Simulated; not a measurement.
Timings for Be46Cd2O48: PBEsol and HSE06

The system is a supercell of composition Be46Cd2O48. A run at the HSE06 level (96 atoms, 1×1×1 shifted k mesh) finished in 2.4 min, on 8 threads of an Intel Xeon Platinum 8259CL (Cascade Lake). Every run below took under five minutes.

Cell: 96 atoms, edges of 8.079, 9.328 and 8.746 Å, angles of 90°, 6.87 Å³ per atom. Single point with forces, populations and analysis of states, computed with an electronic-structure code. Settings: plane waves to 420 eV with PAW; a 1×1×1 shifted k mesh; no spin polarisation; symmetry off. HSE06 took 2.4 min on 8 threads of an Intel Xeon Platinum 8259CL (Cascade Lake). Result: gap 8.19 eV, largest force 0.135 eV/Å.

Starting cell: 96 atoms, edges of 8.079, 9.328 and 8.746 Å, angles of 90°, 6.87 Å³ per atom. Its atoms' positions may differ from those above. Relaxation of the atoms, computed with an electronic-structure code. Further output: populations and fields on a grid. Settings: plane waves to 420 eV with PAW; a 1×1×1 shifted k mesh; no spin polarisation; symmetry off. PBEsol took 42 s on 8 threads of an Intel Xeon Platinum 8488C (Sapphire Rapids). Result: gap 5.21 eV.

The HSE06 run was launched with:
    dft run in.yaml --threads 8 --pin off --max-ram 13300MiB --runs-dir r --events-out ev --progress --plain

Each time is the wall time of a single run on a shared host, where other jobs can slow it. The program was a development build of December 2026, and later builds may differ in speed. Gaps lie between the cell's highest filled and lowest empty level on the k mesh. The 1×1×1 mesh is coarse, and a denser one would cost more. The results hold for the settings shown, and need not be converged.
